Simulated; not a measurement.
# How long does CCSD(T) take for C8Li?

C8Li has 9 atoms, and is taken here with a charge of −1 and with spin multiplicity 1. A run at the CCSD(T)/def2-SVPD level (172 basis functions) took 66 s, on 4 threads of an Arm Neoverse V1, building on an earlier run. Every run below took under five minutes.

Neighbour distances: C–C 1.25 to 1.35 Å, Li–C 1.87 Å. Single points, run with an electronic-structure code. Hardware for each run: 4 threads of an Arm Neoverse V1.

| Method | Basis | Energy (hartree) | Correlation energy (hartree) | HOMO–LUMO gap (eV) | Wall time | Notes |
| --- | --- | --- | --- | --- | --- | --- |
| PBE-D4 | def2-TZVPD (313 functions) | −311.88151 | – | 0.87 | 5.5 s | no search from other starts; started from an earlier run; also forces |
| r²SCAN-D4 | def2-TZVPD (313 functions) | −312.09057 | – | 1.56 | 12 s | no search from other starts; started from an earlier run |
| HF | STO-3G (45 functions) | −306.08316 | – | 4.20 | 0.20 s | no search from other starts |
| HSE06-D4 | def2-TZVPD (313 functions) | −311.85367 | – | 1.40 | 7.0 s | no search from other starts; started from an earlier run |
| PBE0-D4 | def2-TZVPD (313 functions) | −311.86907 | – | 1.99 | 8.0 s | no search from other starts; started from an earlier run |
| r²SCAN0-D4 | def2-TZVPD (313 functions) | −312.02780 | – | 2.44 | 8.5 s | no search from other starts; started from an earlier run |
| PBE-QIDH | def2-TZVPD (313 functions) | −311.79991 | – | – | 12 s | 8 frozen orbitals; no search from other starts; started from an earlier run |
| MP2 | def2-TZVPD (313 functions) | −311.49445 | −1.24929 | – | 14 s | 8 frozen orbitals; no search from other starts; started from an earlier run |
| RPA@HF | 6-31G* (126 functions) | −311.12363 | −0.96822 | – | 30 s | 8 frozen orbitals; unrestricted |
| CCSD(T) | def2-SVPD (172 functions) | −311.02670 | −1.12147 | – | 66 s | 8 frozen orbitals; no search from other starts; started from an earlier run |

No ratio to PBE-D4/def2-TZVPD is drawn for the higher levels, since the runs differ in settings. The highest filled level lies above zero in at least one run, where the extra charge is then held only by the finite basis. ⟨S²⟩ of the unrestricted determinant reaches 1.95, against 0.00 for a pure spin state.

The CCSD(T)/def2-SVPD run was launched with `dft run in.yaml --threads 4 --pin off --events-out ev --progress --plain --max-ram 4787MiB`.

Times are wall-clock times, each measured once on a shared host, where other jobs can slow it. The times of the program are those of a development build of December 2026. Unless noted, its times include a search for a lower state from other starts. The results hold for the settings shown, and need not be converged.
